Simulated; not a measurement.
# In2NH5: results and run times by method

In2NH5 has 8 atoms, and is taken here as neutral and with spin multiplicity 3, which need not be its ground state. A run at the PBE0/def2-TZVPD level (194 basis functions) needed 7.2 s, on 2 threads of an Intel Xeon 6975P-C (Granite Rapids). Every run below took under ten seconds.

Neighbour distances: In–In 3.28 Å, In–N 2.23 to 2.33 Å, In–H 1.73 to 1.88 Å, N–H 1.02 Å. Single point, computed with an electronic-structure code. Settings: def2-TZVPD (194 functions); unrestricted; core potential. PBE0 took 7.2 s on 2 threads of an Intel Xeon 6975P-C (Granite Rapids). Result: energy −437.90220 hartree.

Another geometry was used too. Neighbour distances: In–In 3.14 Å, In–N 2.23 to 2.34 Å, In–H 1.69 to 1.75 Å, N–H 1.02 Å. Single point, run with an electronic-structure code. Settings: def2-SVP (91 functions); unrestricted; no search from other starts; core potential. r²SCAN-D4 took 2.5 s on 2 threads of an Intel Xeon 6975P-C (Granite Rapids). Result: energy −437.96956 hartree.

The PBE0/def2-TZVPD run was launched with `dft run input.yaml --threads 2 --pin off --max-ram 4350MiB --events-out events.jsonl --progress --plain --runs-dir runs`.

Times are wall-clock times, each measured once on a host shared with other jobs, which makes it rough. The program was a development build of December 2026, and later builds may differ in speed. Unless noted, its times include a search for a lower state from other starts. Results belong to these settings; their convergence is not shown here.
